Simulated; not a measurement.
# GaAlPH5: results and run times by method

GaAlPH5 has 8 atoms, and is taken here as neutral and with spin multiplicity 1. A run at the r²SCAN-D4/def2-SVP level (93 basis functions) needed 1.4 s, on 2 threads of an Intel Xeon 6975P-C (Granite Rapids). Every run below took under ten seconds.

Neighbour distances include: Ga–P 2.29 Å, Ga–Al 2.83 Å, Al–P 2.50 Å, Ga–H 1.65 Å. Single points, run with an electronic-structure code. Hardware for each run: 2 threads of an Intel Xeon 6975P-C (Granite Rapids).
- r²SCAN-D4 (def2-SVP, 93 functions; no search from other starts): 1.4 s; energy −2511.11822 hartree, HOMO–LUMO gap 3.23 eV
- HF (STO-3G, 41 functions): 0.46 s; energy −2479.61539 hartree

No ratio is drawn from the two times, since the runs differ in settings.

The r²SCAN-D4/def2-SVP run was launched with `dft run input.yaml --threads 2 --pin off --max-ram 4350MiB --events-out events.jsonl --progress --plain --runs-dir runs`.

Each time is the wall time of a single run on a host shared with other jobs, which makes it rough. The program was a development build of December 2026, and later builds may differ in speed. Unless noted, its times include a search for a lower state from other starts. Results belong to these settings; their convergence is not shown here.
